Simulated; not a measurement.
What PBE and CCSD(T) cost for Ba3Se2

Ba3Se2 has 5 atoms, and is taken here as neutral and with spin multiplicity 1. A run at the CCSD(T)/def2-SVP level (154 basis functions) took 1.8 min, on 4 threads of an Arm Neoverse V2, building on an earlier run.

Neighbour distances: Ba–Ba 4.03 Å, Ba–Se 3.06 Å. Single points, run with an electronic-structure code. Settings: no search from other starts; core potential; started from an earlier run. Hardware for each run: 4 threads of an Arm Neoverse V2.

Method     Basis                      Energy (hartree)  Correlation energy (hartree)  HOMO–LUMO gap (eV)  Wall time  Notes
BLYP-D4    def2-TZVP (216 functions)  −4879.83803       –                             0.83                7.0 s
PBE-D4     def2-TZVP (216 functions)  −4879.18102       –                             0.87                6.5 s      also forces
r²SCAN-D4  def2-TZVP (216 functions)  −4879.84563       –                             0.92                12 s
HF         def2-TZVP (216 functions)  −4875.27586       –                             2.92                5.5 s
LC-ωPBE    def2-TZVP (216 functions)  −4879.19979       –                             3.29                6.5 s
PBE0-D4    def2-TZVP (216 functions)  −4879.26850       –                             1.52                10 s
MP2        def2-TZVP (216 functions)  −4876.35255       −1.07665                      –                   7.0 s      18 frozen orbitals
CCSD(T)    def2-SVP (154 functions)   −4875.50573       −0.90011                      –                   1.8 min    18 frozen orbitals

No ratio to PBE-D4/def2-TZVP is drawn for the higher levels, since the runs differ in settings.

The CCSD(T)/def2-SVP run was launched with:
    dft run in.yaml --threads 4 --pin off --events-out ev --progress --plain --max-ram 4787MiB

Times are wall-clock times, each measured once on a host shared with other jobs, which makes it rough. The times of the program are those of a development build of December 2026. The results hold for the settings shown, and need not be converged.
